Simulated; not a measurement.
# What PBE and CCSD(T) cost for Si2H5OBr

Si2H5OBr has 9 atoms, and is taken here with a charge of +1 and with spin multiplicity 2. A run at the CCSD(T)/def2-TZVPP level (233 basis functions) needed 21 s, on one NVIDIA H100 GPU and 2 threads of an AMD EPYC 7R13 (Zen 3). Every run below took under five minutes.

Neighbour distances: Si–Br 2.22 Å, Si–O 1.62 to 1.64 Å, Si–H 1.48 Å. Single points, computed with an electronic-structure code. Settings: unrestricted.

| Method | Basis | Energy (hartree) | Correlation energy (hartree) | Wall time | Hardware | Notes |
| --- | --- | --- | --- | --- | --- | --- |
| PBE-D4 | def2-TZVPP (233 functions) | −3230.41401 | – | 14 s | 2 threads, AMD EPYC 7R13 (Zen 3) |  |
| r²SCAN-D4 | def2-TZVPP (233 functions) | −3231.07677 | – | 27 s | 2 threads, AMD EPYC 7R13 (Zen 3) |  |
| B3LYP-D4 | def2-TZVPP (233 functions) | −3231.26055 | – | 32 s | 2 threads, AMD EPYC 7R13 (Zen 3) |  |
| PBE0-D4 | def2-TZVPP (233 functions) | −3230.54784 | – | 24 s | 2 threads, AMD EPYC 7R13 (Zen 3) |  |
| ωB97M-V | def2-TZVPP (233 functions) | −3230.94173 | – | 89 s | 2 threads, AMD EPYC 7R13 (Zen 3) |  |
| B2PLYP | def2-TZVPP (233 functions) | −3230.48754 | – | 40 s | 2 threads, AMD EPYC 7R13 (Zen 3) | 20 frozen orbitals |
| MP2 | def2-QZVPP (436 functions) | −3229.03499 | −1.06985 | 21 s | 1 × NVIDIA H100 + 2 threads, AMD EPYC 7R13 (Zen 3) | 20 frozen orbitals |
| CCSD(T) | def2-TZVPP (233 functions) | −3228.68448 | −0.79224 | 21 s | 1 × NVIDIA H100 + 2 threads, AMD EPYC 7R13 (Zen 3) | 20 frozen orbitals |

No ratio to PBE-D4/def2-TZVPP is drawn for the higher levels, because of different hardware or settings or searches for a lower state.

The CCSD(T)/def2-TZVPP run was launched with `dft run in.yaml --threads 2 --pin off --events-out ev --progress --plain --max-ram 22528MiB --backend cuda --devices 0, --max-vram 18GiB`.

Times are wall-clock times, each measured once on a shared host, where other jobs can slow it. Other jobs may have used the GPU too. The times of the program are those of a development build of December 2026. Unless noted, its times include a search for a lower state from other starts. The results hold for the settings shown, and need not be converged.
